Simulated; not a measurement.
# Si4H4: results and run times by method

Si4H4 (SMILES [SiH][SiH]=[Si]=[SiH2]) has 8 atoms, and is taken here as neutral and with spin multiplicity 1. A run at the r²SCAN-D4/def2-SVP level (92 basis functions) finished in 5.7 s, on 1 thread of an Intel Xeon at 2.5 GHz (Skylake/Cascade Lake).

Neighbour distances: Si–Si 2.22 to 2.26 Å, Si–H 1.48 to 1.52 Å. Single points, run with an electronic-structure code. Each run used 1 thread of an Intel Xeon at 2.5 GHz (Skylake/Cascade Lake).

| Method | Basis | Energy (hartree) | HOMO–LUMO gap (eV) | Wall time | Notes |
| --- | --- | --- | --- | --- | --- |
| r²SCAN-D4 | def2-SVP (92 functions) | −1159.72870 | 0.18 | 5.7 s | no search from other starts |
| HF | STO-3G (40 functions) | −1144.46216 | – | 0.95 s |  |

No cost ratio is given, since the runs differ in settings.

The r²SCAN-D4/def2-SVP run was launched with `dft run input.yaml --threads 1 --pin off --max-ram 2610MiB --events-out events.jsonl --progress --plain --runs-dir runs`.

Each time is the wall time of a single run on a host shared with other jobs, which makes it rough. The program was a development build of December 2026, and later builds may differ in speed. Unless noted, its times include a search for a lower state from other starts. Results belong to these settings; their convergence is not shown here.
